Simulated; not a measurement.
# Timings for C2H6BKO: HF and r²SCAN

C2H6BKO has 11 atoms, and is taken here as neutral and with spin multiplicity 1. A run at the r²SCAN-D4/def2-SVP level (110 basis functions) finished in 6.0 s, on 2 threads of an AMD EPYC (Zen 3). Every run below took under ten seconds.

Neighbour distances include: K–O 2.63 Å, K–C 2.67 to 3.13 Å, C–O 1.45 Å, B–O 1.32 Å. Single points, computed with an electronic-structure code. Each run used 2 threads of an AMD EPYC (Zen 3).

| Method | Basis | Energy (hartree) | Wall time | Notes |
| --- | --- | --- | --- | --- |
| r²SCAN-D4 | def2-SVP (110 functions) | −779.45825 | 6.0 s | no search from other starts |
| HF | STO-3G (39 functions) | −769.61648 | 0.94 s |  |

No ratio is drawn from the two times, since the runs differ in settings.

The r²SCAN-D4/def2-SVP run was launched with `dft run input.yaml --threads 2 --pin off --max-ram 4350MiB --events-out events.jsonl --progress --plain --runs-dir runs`.

Each time is the wall time of a single run on a shared host, where other jobs can slow it. The program was a development build of December 2026, and later builds may differ in speed. Unless noted, its times include a search for a lower state from other starts. The results hold for the settings shown, and need not be converged.
